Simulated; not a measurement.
# How long does CCSD(T) take for SiSO2?

SiSO2 (SMILES o1[si-]2o[s+]12) has 4 atoms, and is taken here as neutral and with spin multiplicity 1. A run at the CCSD(T)/def2-TZVPP level (146 basis functions) finished in 44 s, on 1 thread of an AMD EPYC (Zen 3). Every run below took under a minute.

Neighbour distances: Si–S 2.52 Å, S–O 1.67 Å, Si–O 1.73 Å. Single points, run with an electronic-structure code. Each run used 1 thread of an AMD EPYC (Zen 3).

| Method | Basis | Energy (hartree) | Correlation energy (hartree) | HOMO–LUMO gap (eV) | Dipole (D) | Wall time | Notes |
| --- | --- | --- | --- | --- | --- | --- | --- |
| PBE0 | def2-TZVPD (169 functions) | −837.79793 | – | 4.39 | 0.51 | 13 s | also forces |
| CCSD(T) | def2-TZVPP (146 functions) | −837.04530 | −0.78262 | – | – | 44 s | 12 frozen orbitals |

No cost ratio is given, since the runs differ in settings.

Another geometry was used too. Neighbour distances: Si–S 2.50 Å, S–O 1.67 Å, Si–O 1.71 Å. Single point, computed with an electronic-structure code. Settings: def2-SVP (64 functions); no search from other starts. r²SCAN-D4 took 3.3 s on 1 thread of an AMD EPYC (Zen 3). Result: energy −837.64320 hartree.

The CCSD(T)/def2-TZVPP run was launched with `dft run input.yaml --threads 1 --pin off --max-ram 2610MiB --events-out events.jsonl --progress --plain --runs-dir runs`.

Each time is the wall time of a single run on a shared host, where other jobs can slow it. The program was a development build of December 2026, and later builds may differ in speed. Unless noted, its times include a search for a lower state from other starts. The results hold for the settings shown, and need not be converged.
